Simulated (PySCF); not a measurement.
# C4H6Cl4 at 2 levels of theory: results, times and hardware

C4H6Cl4 (SMILES CCC(Cl)C(Cl)(Cl)Cl) has 14 atoms, and is taken here as neutral and with spin multiplicity 1. An NMR calculation at the WP04/pcSseg-1 level (194 basis functions) finished in 30 s in PySCF, on 1 thread of an Arm Neoverse V1.

Neighbour distances: C–Cl 1.77 to 1.79 Å, C–C 1.52 to 1.53 Å, C–H 1.09 Å. NMR calculation with field gradients, computed with PySCF 2.14.0 (with in-house routines). Settings: pcSseg-1 (194 functions); density fitting; continuum solvent, acetonitrile. WP04 took 30 s on 1 thread of an Arm Neoverse V1. Result: mean C shielding 106.0 ppm, mean H shielding 29.86 ppm, HOMO–LUMO gap 6.65 eV.

Another geometry was used too. Neighbour distances: C–Cl 1.76 to 1.78 Å, C–C 1.53 Å, C–H 1.09 to 1.10 Å. Single point, computed with PySCF 2.14.0 (with in-house routines). Settings: def2-SVP (158 functions); density fitting; continuum solvent, tetrahydrofuran. OLYP took 9.1 s on 1 thread of an Arm Neoverse V1. Result: energy −1996.12829 hartree, HOMO–LUMO gap 5.89 eV, dipole 2.23 D.

Times are wall-clock times, each measured once on a host shared with other jobs, which makes it rough. The results hold for the settings shown, and need not be converged.
